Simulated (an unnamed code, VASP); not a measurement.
The cost of calculations on Cs3TlCl6

The system is a crystal of composition Cs3TlCl6. A relaxation of cell and atoms at the r²SCAN+rVV10 level (10 atoms, 4×4×4 k mesh) took 80 s in the unnamed code, on 4 threads of an Intel Xeon Platinum 8375C (Ice Lake).

Starting cell: 10 atoms, space group R-3, edges of 7.842 Å, angles of 64.1°, 37.16 Å³ per atom. Relaxation of cell and atoms, run with the unnamed code. Settings: plane waves to 500 eV with PAW; a 4×4×4 k mesh; no spin polarisation. r²SCAN+rVV10 took 80 s on 4 threads of an Intel Xeon Platinum 8375C (Ice Lake). Result: relaxed volume 36.51 Å³/atom, gap 3.10 eV.

The cell is the same as at the start above. Single point with forces and stress, computed with VASP 6.6.1. Settings: plane waves to 500 eV with PAW (Cl, Cs_sv, Tl_d); a 4×4×4 k mesh; no spin polarisation; PBEsol. Result: gap 2.62 eV, pressure 0.0 GPa, largest force 0.006 eV/Å.

The r²SCAN+rVV10 run was launched with:
    dft run input.yaml --threads 4 --pin off --max-ram 4608MiB --backend cpu --events-out ev --progress --plain --runs-dir out

Times are wall-clock times, each measured once on a host shared with other jobs, which makes it rough. The times of the unnamed code are those of a development build of December 2026. Gaps are read on the k mesh, which can miss the band edges. Results belong to these settings; their convergence is not shown here.
